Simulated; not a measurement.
Timings for CH3BClF: PBE, CCSD(T) and more

CH3BClF has 7 atoms, and is taken here as neutral and with spin multiplicity 1. A run at the CCSD(T)/def2-TZVPP level (177 basis functions) finished in 44 s, on 2 threads of an Arm Neoverse V2. Every run below took under a minute.

Neighbour distances include: B–Cl 1.86 Å, C–F 1.58 Å, B–C 1.42 Å, F–H 1.04 Å. Single points, run with an electronic-structure code. Settings: def2-TZVPP (177 functions). Each one ran with 2 threads of an Arm Neoverse V2.

Method     Energy (hartree)  Correlation energy (hartree)  HOMO–LUMO gap (eV)  Wall time  Notes
PBE-D4     −624.43300        –                             –                   1.6 s
r²SCAN-D4  −624.69179        –                             –                   3.8 s
B3LYP-D4   −624.83265        –                             –                   2.6 s
PBE0-D4    −624.47385        –                             6.04                2.5 s
ωB97M-V    −624.72170        –                             –                   7.5 s
CCSD(T)    −624.00635        −0.79080                      –                   44 s       8 frozen orbitals

With matching settings and hardware, r²SCAN-D4 took about 2.3 times as long as PBE-D4, ωB97M-V about 4.6 times and CCSD(T) about 27 times.

The CCSD(T) run was launched with:
    dft run in.yaml --threads 2 --pin off --events-out ev --progress --plain --max-ram 4352MiB

Times are wall-clock times, each measured once on a host shared with other jobs, which makes it rough. The program was a development build of December 2026, and later builds may differ in speed. Unless noted, its times include a search for a lower state from other starts. The results hold for the settings shown, and need not be converged.
